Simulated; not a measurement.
# C3H11GaO at 2 levels of theory: results, times and hardware

C3H11GaO has 16 atoms, and is taken here with a charge of +1 and with spin multiplicity 2. A run at the B3LYP-D4/def2-mTZVP level (150 basis functions) finished in 4.3 s, on 4 threads of an Arm Neoverse V1. Every run below took under a minute.

Neighbour distances: Ga–O 2.25 Å, Ga–C 1.98 to 1.99 Å, O–H 0.96 Å, C–H 1.09 Å. Single points with forces, computed with an electronic-structure code. Settings: unrestricted. Each one ran with 4 threads of an Arm Neoverse V1.
- BLYP (x2c-TZVPPall, 326 functions): 28 s; energy −2139.92837 hartree
- B3LYP-D4 (def2-mTZVP, 150 functions; no search from other starts): 4.3 s; energy −2120.83558 hartree

No cost ratio is given, since the runs differ in settings.

The B3LYP-D4/def2-mTZVP run was launched with `dft run in.yaml --threads 4 --pin off --events-out ev --progress --plain --max-ram 11315MiB`.

Each time is the wall time of a single run on a shared host, where other jobs can slow it. The program was a development build of December 2026, and later builds may differ in speed. Unless noted, its times include a search for a lower state from other starts. Results belong to these settings; their convergence is not shown here.
